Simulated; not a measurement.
# How long does r²SCAN take for Pt2Tl3?

The system is a crystal of composition Pt2Tl3. A relaxation of cell and atoms at the r²SCAN level (5 atoms, 6×6×4 k mesh) took 1.9 min, on 1 thread of an Arm Neoverse V1.

Starting cell: 5 atoms, space group P-3m1, edges of 4.542, 4.542 and 5.637 Å, angles of 90°, 90° and 120°, 20.14 Å³ per atom. Relaxation of cell and atoms, run with an electronic-structure code. Settings: plane waves to 500 eV with PAW; a 6×6×4 k mesh; no spin polarisation. r²SCAN took 1.9 min on 1 thread of an Arm Neoverse V1. Result: relaxed volume 22.25 Å³/atom, no gap.

Starting cell: 5 atoms, space group P-3m1, edges of 4.721, 4.721 and 5.612 Å, angles of 90°, 90° and 120°, 21.67 Å³ per atom. Relaxation of cell and atoms, computed with an electronic-structure code. Settings: plane waves to 420 eV with PAW; a 12×12×6 k mesh; no spin polarisation. PBEsol took 2.9 min on 1 thread of an Arm Neoverse V1. Result: relaxed volume 21.72 Å³/atom, no gap.

The r²SCAN run was launched with `dft run input.yaml --threads 1 --pin off --max-ram 2560MiB --backend cpu --events-out ev --progress --plain --runs-dir out`.

Each time is the wall time of a single run on a host shared with other jobs, which makes it rough. The times of the program are those of a development build of December 2026. The results hold for the settings shown, and need not be converged.
